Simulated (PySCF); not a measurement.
# C8H8O4 at 3 levels of theory: results, times and hardware

C8H8O4 (SMILES COC(=O)c1ccc(O)c(O)c1) has 20 atoms, and is taken here as neutral and with spin multiplicity 1. An NMR calculation at the B3LYP/pcSseg-1 level (244 basis functions) needed 76 s in PySCF, on 1 thread of an Intel Xeon at 2.3 GHz. Every run below took under five minutes.

Neighbour distances: C–O 1.21 to 1.42 Å, C–C 1.38 to 1.48 Å, O–H 0.96 to 0.97 Å, C–H 1.08 to 1.10 Å. NMR calculations, run with PySCF 2.14.0 (with in-house routines). Settings: pcSseg-1 (244 functions); density fitting. Each one ran with 1 thread of an Intel Xeon at 2.3 GHz.

| Method | Mean C shielding (ppm) | Mean H shielding (ppm) | HOMO–LUMO gap (eV) | Wall time | Notes |
| --- | --- | --- | --- | --- | --- |
| PBE | 56.4 | 26.09 | 3.57 | 1.7 min |  |
| B3LYP | 52.4 | 26.24 | 5.06 | 76 s |  |
| PBE0 | 58.4 | 26.07 | 5.45 | 87 s | also fields on a grid |

On like hardware and at like settings, B3LYP took about 0.74 times as long as PBE. A ratio under one can come from fewer iterations or a quieter host. No ratio to PBE is drawn for PBE0, since the runs differ in settings.

Times are wall-clock times, each measured once on a host shared with other jobs, which makes it rough. The results hold for the settings shown, and need not be converged.
